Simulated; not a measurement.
# Si63C63Te: results and run times by method

The system is a supercell of composition Si63C63Te with a charge of +2 per cell. A run at the HSE06 level (127 atoms, 1×1×1 shifted k mesh) finished in 35 s, on one NVIDIA H100 GPU and 5 threads of an AMD EPYC 7R13 (Zen 3), building on an earlier run. Every run below took under a minute.

Cell: 127 atoms, edges of 12.388 Å, angles of 60°, 10.58 Å³ per atom. Single points with forces, computed with an electronic-structure code. Settings: no spin polarisation. Each run used one NVIDIA H100 GPU and 5 threads of an AMD EPYC 7R13 (Zen 3).

| Method | Basis | k mesh | Gap (eV) | Largest force (eV/Å) | Wall time | Notes |
| --- | --- | --- | --- | --- | --- | --- |
| PBE | PAW (an earlier set), 420 eV | 2×2×2 shifted | 0.18 | 0.188 | 19 s | started from an earlier run; also populations and analysis of states |
| r²SCAN | PAW (an earlier set), 500 eV | 2×2×2 shifted | 0.24 | 0.168 | 7.2 s |  |
| HSE06 | PAW (an earlier set), 420 eV | 1×1×1 shifted | 0.99 | 0.242 | 35 s | started from an earlier run; also populations and analysis of states |

No ratio to PBE is drawn for r²SCAN or HSE06, since the runs differ in settings.

Times are wall-clock times, each measured once on a host shared with other jobs, which makes it rough. Other jobs may have used the GPU too. The program was a development build of December 2026, and later builds may differ in speed. Gaps lie between the cell's highest filled and lowest empty level on the k mesh. Results belong to these settings; their convergence is not shown here.
